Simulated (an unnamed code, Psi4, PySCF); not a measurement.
The cost of calculations on CH4N

CH4N (SMILES C[NH]) has 6 atoms, and is taken here as neutral and with spin multiplicity 2. A run at the CCSD(T)/def2-TZVPP level (118 basis functions) took 15 s in the unnamed code, on 2 threads of an Arm Neoverse V1.

Neighbour distances: C–N 1.43 Å, N–H 1.02 Å, C–H 1.09 to 1.10 Å. Single points, computed with the unnamed code. Settings: unrestricted.

Method    Basis                       Energy (hartree)  Correlation energy (hartree)  Wall time  Hardware                                       Notes
PBE       def2-TZVP (86 functions)    −95.10088         –                             4.2 s      1 thread, Arm Neoverse V2
SVWN5     def2-TZVP (86 functions)    −94.37641         –                             2.5 s      1 thread, Arm Neoverse V2
r²SCAN    def2-TZVP (86 functions)    −95.17153         –                             8.4 s      1 thread, Arm Neoverse V2
HF        def2-TZVP (86 functions)    −94.63235         –                             1.6 s      1 thread, Arm Neoverse V2
B3LYP     def2-TZVP (86 functions)    −95.23412         –                             5.7 s      1 thread, Arm Neoverse V2
HSE06     def2-TZVP (86 functions)    −95.10725         –                             5.7 s      1 thread, Arm Neoverse V2
ωB97M-V   def2-TZVP (86 functions)    −95.17369         –                             38 s       1 thread, Arm Neoverse V2
B2PLYP    def2-TZVP (86 functions)    −95.13895         –                             6.9 s      1 thread, Arm Neoverse V2                      2 frozen orbitals
MP2       def2-TZVP (86 functions)    −94.97528         −0.34293                      1.8 s      1 thread, Arm Neoverse V2                      2 frozen orbitals
RPA@PBE   def2-TZVP (86 functions)    −95.20739         −0.59809                      7.5 s      1 thread, Arm Neoverse V2                      2 frozen orbitals
CCSD(T)   def2-TZVP (86 functions)    −95.01905         −0.38670                      29 s       1 thread, Arm Neoverse V2                      2 frozen orbitals
CCSD(T)   def2-TZVPP (118 functions)  −95.03122         −0.39696                      15 s       2 threads, Arm Neoverse V1                     2 frozen orbitals
CCSDT     STO-3G (14 functions)       −93.53371         −0.11287                      0.36 s     1 thread, Arm Neoverse V1                      2 frozen orbitals
CCSDT(Q)  STO-3G (14 functions)       −93.53377         −0.11293                      0.60 s     1 thread, Arm Neoverse V1                      2 frozen orbitals
CCSDTQ    STO-3G (14 functions)       −93.53377         −0.11293                      16 s       1 thread, Arm Neoverse V1                      2 frozen orbitals
full CI   STO-3G (14 functions)       −93.53377         –                             3.6 s      1 thread, Intel Xeon 6975P-C (Granite Rapids)  2 frozen orbitals

No ratio to PBE/def2-TZVP is drawn for the higher levels, because of different hardware or settings or searches for a lower state. MP2/def2-TZVP gives 89 % of the correlation energy of CCSD(T)/def2-TZVP.

The geometry is the same as above. Single points, computed with Psi4 1.11. Settings: def2-TZVP (86 functions); unrestricted.

Method      Energy (hartree)  Correlation energy (hartree)  Dipole (D)  Notes
PBE         −95.10088         –                             2.01
r²SCAN      −95.17153         –                             1.99        also forces
HF          −94.63235         –                             1.97        also forces
HSE06       −95.12139         –                             2.00        also forces
DSD-PBEP86  −95.04768         –                             –           2 frozen orbitals; density fitting for correlation
MP2         −94.97528         −0.34293                      –           2 frozen orbitals
MP3         −95.00268         −0.37033                      –           2 frozen orbitals
CCSD(T)     −95.01905         −0.38670                      –           2 frozen orbitals

MP2 gives 89 % of the correlation energy of CCSD(T).

Neighbour distances at the start: C–N 1.43 Å, N–H 1.02 Å, C–H 1.09 to 1.10 Å. Geometry optimisations, computed with the unnamed code. Settings: def2-TZVPP (118 functions); unrestricted. Each run used 2 threads of an Intel Xeon at 2.5 GHz (Skylake/Cascade Lake).

Method     Energy (hartree)  Correlation energy (hartree)  Dipole (D)  Wall time  Notes
PBE-D4     −95.10478         –                             1.98        57 s
r²SCAN-D4  −95.17412         –                             1.97        69 s
B3LYP-D4   −95.23902         –                             1.98        62 s
B2PLYP     −95.14436         –                             –           3.6 min    2 frozen orbitals
MP2        −94.98850         −0.35383                      –           86 s       2 frozen orbitals

No ratio to PBE-D4 is drawn for the higher levels, because of different settings or possibly different numbers of steps.

Neighbour distances: C–N 1.43 Å, N–H 1.02 Å, C–H 1.09 to 1.10 Å. Single points, run with PySCF 2.14.0. Settings: STO-3G (14 functions); unrestricted.

Method   Energy (hartree)  Correlation energy (hartree)  Dipole (D)  Notes
PBE      −93.84899         –                             1.81
r²SCAN   −93.93380         –                             1.80
HF       −93.42084         –                             1.78
PBE0     −93.87858         –                             1.82
B2PLYP   −93.81800         –                             –           2 frozen orbitals
MP2      −93.50126         −0.08042                      –           2 frozen orbitals
CISD     −93.52798         −0.10714                      –           2 frozen orbitals
CCSD(T)  −93.53352         −0.11268                      –           2 frozen orbitals
CCSDT    −93.53371         −0.11287                      –           2 frozen orbitals

CCSDT lies 0.19 millihartree below CCSD(T).

The CCSD(T)/def2-TZVPP run was launched with:
    dft run in.yaml --threads 2 --pin off --events-out ev --progress --plain --max-ram 4352MiB

Each time is the wall time of a single run on a host shared with other jobs, which makes it rough. The times of the unnamed code are those of a development build of December 2026. Unless noted, its times include a search for a lower state from other starts. Results belong to these settings; their convergence is not shown here.
